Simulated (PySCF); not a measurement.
# How long does TPSSh take for AcH3O3?

AcH3O3 has 7 atoms, and is taken here as neutral and with spin multiplicity 1. A run at the TPSSh level (144 basis functions) took 9.4 s in PySCF, on 4 threads of an Arm Neoverse V1, building on an earlier run. Every run below took under a minute.

Neighbour distances: Ac–O 2.23 Å, O–H 0.96 Å. Single points with forces, computed with PySCF 2.14.0. Settings: Ac Stuttgart RSC 1997 with ECP60, O def2-SVP, H def2-SVP (144 functions); density fitting; started from an earlier run. Hardware for each run: 4 threads of an Arm Neoverse V1.
- BLYP: 7.4 s; energy −603.03427 hartree, HOMO–LUMO gap 3.99 eV, dipole 2.26 D
- TPSS: 10 s; energy −603.00930 hartree, HOMO–LUMO gap 4.36 eV, dipole 2.29 D
- r²SCAN: 9.5 s; energy −603.10651 hartree, HOMO–LUMO gap 4.92 eV, dipole 2.41 D
- TPSSh: 9.4 s; energy −602.98580 hartree, HOMO–LUMO gap 5.18 eV, dipole 2.38 D

No ratio to BLYP is drawn for TPSS, r²SCAN or TPSSh, because of a start from an earlier run.

The TPSSh run was launched with `OMP_NUM_THREADS=4 python run.py`.

Times are wall-clock times, each measured once on a shared host, where other jobs can slow it. Results belong to these settings; their convergence is not shown here.
